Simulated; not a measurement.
C4H11Sb: results and run times by method

C4H11Sb (SMILES CCC[CH2][SbH2]) has 16 atoms, and is taken here as neutral and with spin multiplicity 1. A run at the r²SCAN-D4/def2-SVP level (137 basis functions) finished in 2.9 s, on 2 threads of an Arm Neoverse V2. Every run below took under ten seconds.

Neighbour distances: C–Sb 2.17 Å, C–C 1.52 Å, Sb–H 1.70 Å, C–H 1.09 to 1.10 Å. Single points, computed with an electronic-structure code. Hardware for each run: 2 threads of an Arm Neoverse V2.

Method     Basis                     Energy (hartree)  Wall time  Notes
r²SCAN-D4  def2-SVP (137 functions)  −399.14628        2.9 s      no search from other starts; core potential
HF         STO-3G (58 functions)     −6407.40152       0.44 s

No ratio is drawn from the two times, since the runs differ in settings.

The r²SCAN-D4/def2-SVP run was launched with:
    dft run input.yaml --threads 2 --pin off --max-ram 4350MiB --events-out events.jsonl --progress --plain --runs-dir runs

Times are wall-clock times, each measured once on a host shared with other jobs, which makes it rough. The program was a development build of December 2026, and later builds may differ in speed. Unless noted, its times include a search for a lower state from other starts. The results hold for the settings shown, and need not be converged.
